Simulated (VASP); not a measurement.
# The cost of calculations on ThO

The system is a crystal of composition ThO. A run at the r²SCAN level (2 atoms, 11×11×11 k mesh) finished in 2.7 min in VASP, with 1 MPI rank on an Intel Xeon Platinum 8375C (Ice Lake).

Cell: 2 atoms, space group Fm-3m, edges of 3.561 Å, angles of 60°, 15.97 Å³ per atom. Single points, computed with VASP 6.6.1. Settings: plane waves to 600 eV with PAW (O, Th); a 10×10×10 k mesh; no spin polarisation. Each run used 1 MPI rank on an Intel Xeon Platinum 8375C (Ice Lake).

| Method | Gap (eV) | Pressure (GPa) | Wall time |
| --- | --- | --- | --- |
| PBEsol | none | 0.3 | 32 s |
| revPBE | none | 8.8 | 32 s |

No ratio is drawn from the two times, because of possibly different loads on the hosts.

Another cell: 2 atoms, space group Fm-3m, edges of 3.728 Å, angles of 60°, 18.32 Å³ per atom. Single point with fields on a grid, run with VASP 6.6.1. Settings: plane waves to 800 eV with PAW (O, Th); an 11×11×11 k mesh; no spin polarisation. r²SCAN took 2.7 min with 1 MPI rank on an Intel Xeon Platinum 8375C (Ice Lake). Result: no gap, pressure −14.3 GPa.

The time of r²SCAN includes a first step with PBE, which took 40 s.

Each step of the r²SCAN run was launched with `mpirun -np 1 vasp_std > vasp.out`.

Times are wall-clock times, each measured once on a host shared with other jobs, which makes it rough. Results belong to these settings; their convergence is not shown here.
